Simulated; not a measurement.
C3H7InO: results and run times by method

C3H7InO (SMILES O[C]1([InH2])CC1) has 12 atoms, and is taken here as neutral and with spin multiplicity 1. A run at the CCSD(T)/def2-TZVPP level (272 basis functions) took 3.0 min, on 4 threads of an Intel Xeon at 2.8 GHz. Every run below took under five minutes.

Neighbour distances include: In–C 2.15 Å, C–O 1.41 Å, C–C 1.50 to 1.51 Å, In–H 1.72 to 1.73 Å. Single points, run with an electronic-structure code. Settings: core potential. Each one ran with 4 threads of an Intel Xeon at 2.8 GHz.

Method      Basis                       Energy (hartree)  Correlation energy (hartree)  HOMO–LUMO gap (eV)  Dipole (D)  Wall time  Notes
LDA         def2-TZVPP (272 functions)  −381.91717        –                             3.23                –           1.4 s
BLYP-D4     def2-TZVPP (272 functions)  −383.77629        –                             3.23                –           2.4 s
B97M-V      def2-TZVPP (272 functions)  −383.86978        –                             3.69                –           8.0 s
r²SCAN-D4   def2-TZVPP (272 functions)  −383.84542        –                             3.86                1.58        4.3 s      also forces
HSE06-D4    def2-TZVPP (272 functions)  −383.65373        –                             4.71                –           3.4 s
PBE0-D4     def2-TZVPP (272 functions)  −383.66650        –                             5.47                –           3.0 s
r²SCANh-D4  def2-TZVPP (272 functions)  −383.82266        –                             4.65                –           4.3 s
B2PLYP      def2-TZVPP (272 functions)  −383.50390        –                             –                   –           6.5 s      8 frozen orbitals
MP2         def2-QZVPP (520 functions)  −383.02661        −1.27915                      –                   –           21 s       8 frozen orbitals
RPA@PBE     def2-TZVPP (272 functions)  −383.30115        −1.62576                      –                   –           6.5 s      8 frozen orbitals
CCSD(T)     def2-TZVPP (272 functions)  −382.84546        −1.10831                      –                   –           3.0 min    8 frozen orbitals

At the same numerical settings on the same kind of machine, B2PLYP/def2-TZVPP took about 4.8 times as long as LDA/def2-TZVPP, RPA@PBE/def2-TZVPP about 4.8 times and CCSD(T)/def2-TZVPP about 130 times. No ratio to LDA/def2-TZVPP is drawn for r²SCAN-D4/def2-TZVPP or MP2/def2-QZVPP, since the runs differ in settings.

The CCSD(T)/def2-TZVPP run was launched with:
    dft run in.yaml --threads 4 --pin off --events-out ev --progress --plain --max-ram 10444MiB

Each time is the wall time of a single run on a host shared with other jobs, which makes it rough. The times of the program are those of a development build of December 2026. Unless noted, its times include a search for a lower state from other starts. The results hold for the settings shown, and need not be converged.
